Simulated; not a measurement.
Al2H4S2F2: results and run times by method

Al2H4S2F2 has 10 atoms, and is taken here as neutral and with spin multiplicity 1. A run at the r²SCAN-D4/def2-SVP level (120 basis functions) finished in 2.6 s, on 2 threads of an Arm Neoverse V2. Every run below took under ten seconds.

Neighbour distances include: Al–S 2.17 to 2.38 Å, Al–Al 2.79 Å, Al–F 1.64 to 1.65 Å, S–H 1.33 Å. Single points, computed with an electronic-structure code. Each one ran with 2 threads of an Arm Neoverse V2.

Method     Basis                     Energy (hartree)  HOMO–LUMO gap (eV)  Wall time  Notes
r²SCAN-D4  def2-SVP (120 functions)  −1482.85363       5.85                2.6 s      no search from other starts
HF         STO-3G (50 functions)     −1462.96710       –                   0.20 s

No ratio is drawn from the two times, since the runs differ in settings.

The r²SCAN-D4/def2-SVP run was launched with:
    dft run input.yaml --threads 2 --pin off --max-ram 5220MiB --events-out events.jsonl --progress --plain --runs-dir runs

Each time is the wall time of a single run on a shared host, where other jobs can slow it. The times of the program are those of a development build of December 2026. Unless noted, its times include a search for a lower state from other starts. Results belong to these settings; their convergence is not shown here.
